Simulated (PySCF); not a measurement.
The cost of calculations on C2H4NO3S

C2H4NO3S (SMILES NC=CS(=O)(=O)[O-]) has 11 atoms, and is taken here with a charge of −1 and with spin multiplicity 1. A TDDFT calculation at the B3LYP/def2-SVPD level (188 basis functions) finished in 52 s in PySCF, on 1 thread of an Intel Xeon at 2.5 GHz.

Neighbour distances include: S–O 1.47 to 1.50 Å, C–S 1.78 Å, C–N 1.38 Å, C–C 1.35 Å. TDDFT calculation with polarisability, run with PySCF 2.14.0 (with in-house routines). Settings: def2-SVPD (188 functions); density fitting. B3LYP (6 singlets) took 52 s on 1 thread of an Intel Xeon at 2.5 GHz. Result: lowest singlet excitation 4.69 eV, HOMO–LUMO gap 5.65 eV.

The geometry is the same as above. Single point, computed with PySCF 2.14.0 (with in-house routines). Settings: ma-def2-SVP (150 functions); density fitting. M06-2X took 37 s on 1 thread of an Intel Xeon at 2.5 GHz. Result: energy −756.69289 hartree, HOMO–LUMO gap 7.00 eV.

Times are wall-clock times, each measured once on a host shared with other jobs, which makes it rough. The results hold for the settings shown, and need not be converged.
